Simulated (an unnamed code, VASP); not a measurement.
# Ca2TiN2 at 2 levels of theory: results, times and hardware

The system is a crystal of composition Ca2TiN2. A run at the r²SCAN level (5 atoms, 12×12×12 k mesh) needed 2.1 min in the unnamed code, on 1 thread of an AMD EPYC (Zen 3).

Starting cell: 5 atoms, space group I4/mmm, edges of 5.676 Å, angles of 139.2°, 139.2° and 59.1°, 15.49 Å³ per atom. Relaxation of cell and atoms, run with VASP 6.6.1. Settings: plane waves to 520 eV with PAW (Ca_sv, N, Ti_sv); a 5×5×5 k mesh; no spin polarisation. PBE result: relaxed volume 15.67 Å³/atom, no gap.

Another cell: 5 atoms, space group I4/mmm, edges of 6.359 Å, angles of 142.7°, 142.7° and 53.8°, 18.76 Å³ per atom. Single point with forces and stress, computed with the unnamed code. Settings: plane waves to 500 eV with PAW; a 12×12×12 k mesh; no spin polarisation. r²SCAN took 2.1 min on 1 thread of an AMD EPYC (Zen 3). Result: gap 0.28 eV, pressure −1.1 GPa, largest force 0.227 eV/Å.

The r²SCAN run was launched with `dft run input.yaml --threads 1 --pin off --max-ram 2560MiB --backend cpu --events-out ev --progress --plain --runs-dir out`.

Times are wall-clock times, each measured once on a host shared with other jobs, which makes it rough. The unnamed code was a development build of December 2026, and later builds may differ in speed. Gaps are read on the k mesh, which can miss the band edges. The results hold for the settings shown, and need not be converged.
